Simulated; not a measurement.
# The cost of calculations on Mg3

Mg3 has 3 atoms, and is taken here as neutral and with spin multiplicity 1. A run at the PBE0/def2-TZVP level (96 basis functions) finished in 0.50 s, on 4 threads of an Intel Xeon 6975P-C (Granite Rapids).

Neighbour distances: Mg–Mg 3.07 Å. Single points, computed with an electronic-structure code. Settings: def2-TZVP (96 functions). Hardware for each run: 4 threads of an Intel Xeon 6975P-C (Granite Rapids).

| Method | Energy (hartree) | HOMO–LUMO gap (eV) | Wall time | Notes |
| --- | --- | --- | --- | --- |
| PBE | −599.83658 | 1.30 | 0.35 s | no search from other starts; started from an earlier run |
| r²SCAN | −600.10643 | 1.36 | 0.75 s | no search from other starts; started from an earlier run |
| PBE0 | −599.88619 | 2.34 | 0.50 s |  |

No ratio to PBE is drawn for r²SCAN or PBE0, because of different settings or a start from an earlier run.

The PBE0 run was launched with `dft run in.yaml --threads 4 --pin off --events-out ev --progress --plain --max-ram 3916MiB`.

Times are wall-clock times, each measured once on a host shared with other jobs, which makes it rough. The times of the program are those of a development build of December 2026. Unless noted, its times include a search for a lower state from other starts. Results belong to these settings; their convergence is not shown here.
